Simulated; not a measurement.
# The cost of calculations on Ca2NiO2Cl2

The system is a crystal of composition Ca2NiO2Cl2. A run at the r²SCAN+U level (7 atoms, 5×5×5 k mesh) needed 4.8 min, on 1 thread of an Intel Xeon Platinum 8375C (Ice Lake), building on an earlier run. Every run below took under five minutes.

Cell: 7 atoms, space group I4/mmm, edges of 3.838, 3.838 and 7.913 Å, angles of 76°, 76° and 90°, 15.64 Å³ per atom. Single point with forces, stress, bands on a path, DOS, Bader charges, populations and fields on a grid, run with an electronic-structure code. Settings: plane waves to 500 eV with PAW; a 5×5×5 k mesh; spin-polarised; symmetry off; started from an earlier run. r²SCAN+U (U = 2.87 eV on Ni) took 4.8 min on 1 thread of an Intel Xeon Platinum 8375C (Ice Lake). Result: gap 0.82 eV, pressure 3.9 GPa, largest force 0.456 eV/Å, net moment 1.99 μB.

Another cell: 7 atoms, space group I4/mmm, edges of 3.807, 3.807 and 7.871 Å, angles of 76°, 76° and 90°, 15.31 Å³ per atom. Single point with forces and stress, run with an electronic-structure code. Settings: plane waves to 420 eV with PAW; a 5×5×5 k mesh; no spin polarisation. PBE took 11 s on 1 thread of an Arm Neoverse N1. Result: no gap, pressure 3.8 GPa, largest force 0.258 eV/Å.

The r²SCAN+U run was launched with `dft run input.yaml --threads 1 --pin off --max-ram 2560MiB --backend cpu --events-out ev --progress --plain --runs-dir out`.

Times are wall-clock times, each measured once on a host shared with other jobs, which makes it rough. The times of the program are those of a development build of December 2026. Gaps are read on the k mesh, which can miss the band edges. The results hold for the settings shown, and need not be converged.
